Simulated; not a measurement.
# Ru2Cl6: results and run times by method

Ru2Cl6 has 8 atoms, and is taken here as neutral and with spin multiplicity 5, which need not be its ground state. A run at the MP2/def2-TZVP level (302 basis functions) needed 46 s, on 4 threads of an Intel Xeon 6975P-C (Granite Rapids), building on an earlier run. Every run below took under five minutes.

Neighbour distances: Ru–Ru 2.32 Å, Ru–Cl 2.23 to 2.46 Å. Single points, run with an electronic-structure code. Settings: unrestricted; no search from other starts. Hardware for each run: 4 threads of an Intel Xeon 6975P-C (Granite Rapids).
- LDA (def2-TZVP, 302 functions; core potential; started from an earlier run): 3.1 s; energy −2942.16616 hartree
- PBE-D4 (def2-TZVP, 302 functions; core potential; started from an earlier run): 6.0 s; energy −2950.31896 hartree
- r²SCAN-D4 (def2-TZVP, 302 functions; core potential; started from an earlier run): 14 s; energy −2951.26758 hartree
- HF (STO-3G, 108 functions): 13 s; energy −11523.32922 hartree
- PBE0-D4 (def2-TZVP, 302 functions; core potential; started from an earlier run): 93 s; energy −2950.38639 hartree
- MP2 (def2-TZVP, 302 functions; 30 frozen orbitals; core potential; started from an earlier run): 46 s; energy −2947.50516 hartree, correlation energy −2.08082 hartree

No ratio to PBE-D4/def2-TZVP is drawn for r²SCAN-D4/def2-TZVP, PBE0-D4/def2-TZVP or MP2/def2-TZVP, because of a start from an earlier run. ⟨S²⟩ of the unrestricted determinant reaches 7.15, against 6.00 for a pure spin state.

The MP2/def2-TZVP run was launched with `dft run in.yaml --threads 4 --pin off --events-out ev --progress --plain --max-ram 6963MiB`.

Each time is the wall time of a single run on a shared host, where other jobs can slow it. The program was a development build of December 2026, and later builds may differ in speed. The results hold for the settings shown, and need not be converged.
